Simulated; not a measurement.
# What PBE and r²SCAN cost for NaLaMoMnO6

The system is a crystal of composition NaLaMoMnO6. A run at the r²SCAN level (20 atoms, 6×6×4 k mesh) finished in 3.6 min, on 4 threads of an AMD EPYC 7R43 (Zen 3). Every run below took under five minutes.

Cell: 20 atoms, space group C2/c, edges of 5.405, 5.405 and 8.220 Å, angles of 90.2°, 90.2° and 90.8°, 12.01 Å³ per atom. Single points with forces, stress and populations, run with an electronic-structure code. Settings: spin-polarised. Each one ran with 4 threads of an AMD EPYC 7R43 (Zen 3).

| Method | Basis | k mesh | Gap (eV) | Pressure (GPa) | Largest force (eV/Å) | Net moment (μB) | Wall time |
| --- | --- | --- | --- | --- | --- | --- | --- |
| PBE | PAW, 420 eV | 4×4×4 | none | −0.1 | 0.104 | 6.64 | 55 s |
| r²SCAN | PAW, 500 eV | 6×6×4 | none | −2.7 | 0.263 | 7.08 | 3.6 min |

No ratio is drawn from the two times, since the runs differ in settings.

The r²SCAN run was launched with `dft run input.yaml --threads 4 --pin off --max-ram 13653MiB --backend cpu --events-out ev --progress --plain --runs-dir out`.

Each time is the wall time of a single run on a host shared with other jobs, which makes it rough. The program was a development build of December 2026, and later builds may differ in speed. With spin, its times can include a search for a lower state. Some runs may not have reached the lowest state. The results hold for the settings shown, and need not be converged.
